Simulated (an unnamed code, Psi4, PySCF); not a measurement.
# C2H2N

C2H2N (SMILES [CH2-]C#N) has 5 atoms, and is taken here with a charge of −1 and with spin multiplicity 1.

Neighbour distances: C–N 1.18 Å, C–C 1.35 Å, C–H 1.09 Å. Single points, run with the unnamed code. Settings: STO-3G (17 functions). Each one ran with 1 thread of an Arm Neoverse V1.

| Method | Energy (hartree) | Correlation energy (hartree) | Wall time | Notes |
| --- | --- | --- | --- | --- |
| BLYP | −130.24067 | – | 0.87 s |  |
| SVWN5 | −129.12916 | – | 0.60 s |  |
| r²SCAN | −130.24781 | – | 2.2 s |  |
| HF | −129.47878 | – | 0.08 s |  |
| B3LYP | −130.30167 | – | 0.93 s |  |
| HSE06 | −130.15428 | – | 1.1 s |  |
| PBE0 | −130.16165 | – | 0.89 s |  |
| B2PLYP | −130.08963 | – | 1.2 s | 3 frozen orbitals |
| MP2 | −129.66185 | −0.18307 | 0.10 s | 3 frozen orbitals |
| RPA@PBE | −129.76696 | −0.30040 | 1.3 s | 3 frozen orbitals |
| CCSD(T) | −129.68517 | −0.20638 | 0.14 s | 3 frozen orbitals |
| CCSDT | −129.68583 | −0.20705 | 0.36 s | 3 frozen orbitals |
| CCSDT(Q) | −129.68700 | −0.20822 | 0.42 s | 3 frozen orbitals |
| CCSDTQ | −129.68695 | −0.20816 | 8.7 s | 3 frozen orbitals |
| full CI | −129.68708 | – | 56 s | 3 frozen orbitals |

On like hardware and at like settings, B2PLYP took about 0.53 times as long as r²SCAN, RPA@PBE about 0.58 times and full CI about 25 times. A ratio under one can come from fewer iterations or a quieter host. No ratio to r²SCAN is drawn for some of the others, because of different settings or a very short run. CCSDTQ lies 1.78 millihartree below CCSD(T).

The geometry is the same as above. Single points, run with Psi4 1.11.

| Method | Basis | Energy (hartree) | Correlation energy (hartree) | HOMO–LUMO gap (eV) | Notes |
| --- | --- | --- | --- | --- | --- |
| B3LYP | 6-31G* (49 functions) | −132.12035 | – | 5.87 | Cartesian functions |
| B2PLYP | 6-31G (31 functions) | −131.89027 | – | – | 3 frozen orbitals; density fitting for correlation |
| MP4 | 3-21G (31 functions) | −130.85709 | −0.31331 | – | no frozen orbitals; also forces |
| CCSD | 6-31+G* (58 functions) | −131.74126 | −0.43277 | – | 3 frozen orbitals |

No ratio to B3LYP/6-31G* is drawn for B2PLYP/6-31G, MP4/3-21G or CCSD/6-31+G*, since the runs differ in hardware or settings. The highest filled level lies above zero in at least one run, where the extra charge is then held only by the finite basis.

Another geometry was used too. Neighbour distances: C–N 1.19 Å, C–C 1.38 Å, C–H 1.09 Å. Single points, computed with PySCF 2.14.0 (with in-house routines). Settings: ma-def2-TZVP (117 functions); density fitting. Each one ran with 1 thread of an Arm Neoverse V1.

| Method | Energy (hartree) | HOMO–LUMO gap (eV) |
| --- | --- | --- |
| PBE-D3(BJ) | −132.03873 | 1.71 |
| M06-L | −132.17655 | 2.07 |
| HF | −131.35668 | 6.38 |
| HSE06 | −132.04826 | 2.46 |

On like hardware and at like settings, HSE06 took about as long as PBE-D3(BJ). No ratio to PBE-D3(BJ) is drawn for M06-L, since the runs differ in settings. The highest filled level lies above zero in at least one run, where the extra charge is then held only by the finite basis.

The CCSD/6-31+G* run was launched with `psi4 --qcschema input.json -n 1 --memory 1600MB`.

Each time is the wall time of a single run on a host shared with other jobs, which makes it rough. The times of the unnamed code are those of a development build of December 2026. Unless noted, its times include a search for a lower state from other starts. Results belong to these settings; their convergence is not shown here.
